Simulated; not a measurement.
# C2H3BFNO at 8 levels of theory: results, times and hardware

C2H3BFNO (SMILES NC1=C(O)B1F) has 9 atoms, and is taken here as neutral and with spin multiplicity 1. A run at the CCSD(T)/def2-TZVPP level (228 basis functions) needed 58 s, on 4 threads of an Intel Xeon Platinum 8375C (Ice Lake). Every run below took under a minute.

Neighbour distances include: C–O 1.34 Å, B–F 1.32 Å, C–N 1.35 Å, C–C 1.37 Å. Single points, run with an electronic-structure code. Each one ran with 4 threads of an Intel Xeon Platinum 8375C (Ice Lake).

| Method | Basis | Energy (hartree) | Correlation energy (hartree) | HOMO–LUMO gap (eV) | Dipole (D) | Wall time | Notes |
| --- | --- | --- | --- | --- | --- | --- | --- |
| PBE-D4 | def2-TZVPP (228 functions) | −332.46999 | – | 4.57 | 4.50 | 1.5 s | also forces |
| r²SCAN-D4 | def2-TZVPP (228 functions) | −332.66671 | – | 5.47 | 4.53 | 2.4 s | also forces |
| PBE0-D4 | def2-TZVPP (228 functions) | −332.47732 | – | 6.60 | – | 1.6 s |  |
| ωB97M-V | def2-TZVPP (228 functions) | −332.73309 | – | 10.09 | 4.47 | 5.5 s | also forces |
| ωB97X-V | def2-TZVPP (228 functions) | −332.72528 | – | 10.67 | – | 3.9 s |  |
| B2PLYP | def2-TZVPP (228 functions) | −332.59819 | – | – | – | 3.3 s | 6 frozen orbitals |
| MP2 | def2-QZVPP (432 functions) | −332.24655 | −1.16855 | – | – | 12 s | 6 frozen orbitals |
| CCSD(T) | def2-TZVPP (228 functions) | −332.20681 | −1.14363 | – | – | 58 s | 6 frozen orbitals |

On like hardware and at like settings, r²SCAN-D4/def2-TZVPP took about 1.6 times as long as PBE-D4/def2-TZVPP, and ωB97M-V/def2-TZVPP about 3.7 times. No ratio to PBE-D4/def2-TZVPP is drawn for the other higher levels, since the runs differ in settings.

The CCSD(T)/def2-TZVPP run was launched with `dft run in.yaml --threads 4 --pin off --events-out ev --progress --plain --max-ram 10444MiB`.

Times are wall-clock times, each measured once on a host shared with other jobs, which makes it rough. The times of the program are those of a development build of December 2026. Unless noted, its times include a search for a lower state from other starts. Results belong to these settings; their convergence is not shown here.
